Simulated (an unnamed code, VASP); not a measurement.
# The cost of calculations on NaOsO2

The system is a crystal of composition NaOsO2. A run at the PBE0 level (4 atoms, 4×4×4 k mesh) took 14 min in VASP, with 1 MPI rank on an Intel Xeon 6975P-C (Granite Rapids).

Cell: 4 atoms, space group R-3m, edges of 3.062, 3.062 and 5.850 Å, angles of 105.2°, 105.2° and 60°, 11.32 Å³ per atom. Single point with forces and stress, computed with VASP 6.6.1. Settings: plane waves to 520 eV with PAW (Na_pv, O, Os); a 4×4×4 k mesh; no spin polarisation. PBE0 took 14 min with 1 MPI rank on an Intel Xeon 6975P-C (Granite Rapids). Result: no gap, pressure −3.6 GPa, largest force 1.023 eV/Å.

The forces show that the atoms are well away from equilibrium. The time of PBE0 includes a first step with PBE, which took 5.9 s.

Another cell: 4 atoms, space group R-3m, edges of 5.742 Å, angles of 30.4°, 10.77 Å³ per atom. Single point with forces, stress and populations, run with the unnamed code. Settings: plane waves to 420 eV with PAW; a 7×7×7 k mesh; spin-polarised; total moment held; LDA+U (U = 5 eV on Os). Result: no gap, pressure 4.5 GPa, largest force 0.794 eV/Å.

The forces show that the atoms are well away from equilibrium.

Each step of the PBE0 run was launched with `mpirun -np 1 vasp_std > vasp.out`.

Times are wall-clock times, each measured once on a host shared with other jobs, which makes it rough. The 4×4×4 mesh is coarse, and a denser one would cost more. Results belong to these settings; their convergence is not shown here.
